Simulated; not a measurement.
# What r²SCAN and PBE0 cost for GeSiH2BrF

GeSiH2BrF (SMILES F[SiH2][Ge][Br]) has 6 atoms, and is taken here as neutral and with spin multiplicity 3, which need not be its ground state. A run at the PBE0/def2-TZVPD level (212 basis functions) took 18 s, on 2 threads of an Intel Xeon at 2.7 GHz. Every run below took under a minute.

Neighbour distances: Ge–Br 2.37 Å, Ge–Si 2.40 Å, Si–F 1.62 Å, Si–H 1.45 to 1.46 Å. Single points, run with an electronic-structure code. Settings: unrestricted. Each run used 2 threads of an Intel Xeon at 2.7 GHz.
- r²SCAN-D4 (def2-SVP, 106 functions; no search from other starts): 3.3 s; energy −5040.90784 hartree
- HF (STO-3G, 52 functions): 0.77 s; energy −4981.22577 hartree

No ratio is drawn from the two times, since the runs differ in settings.

Another geometry was used too. Neighbour distances: Ge–Br 2.36 Å, Ge–Si 2.47 Å, Si–F 1.64 Å, Si–H 1.50 Å. Single point, run with an electronic-structure code. Settings: def2-TZVPD (212 functions); unrestricted. PBE0 took 18 s on 2 threads of an Intel Xeon at 2.7 GHz. Result: energy −5041.01734 hartree.

The PBE0/def2-TZVPD run was launched with `dft run input.yaml --threads 2 --pin off --max-ram 4350MiB --events-out events.jsonl --progress --plain --runs-dir runs`.

Each time is the wall time of a single run on a shared host, where other jobs can slow it. The times of the program are those of a development build of December 2026. Unless noted, its times include a search for a lower state from other starts. Results belong to these settings; their convergence is not shown here.
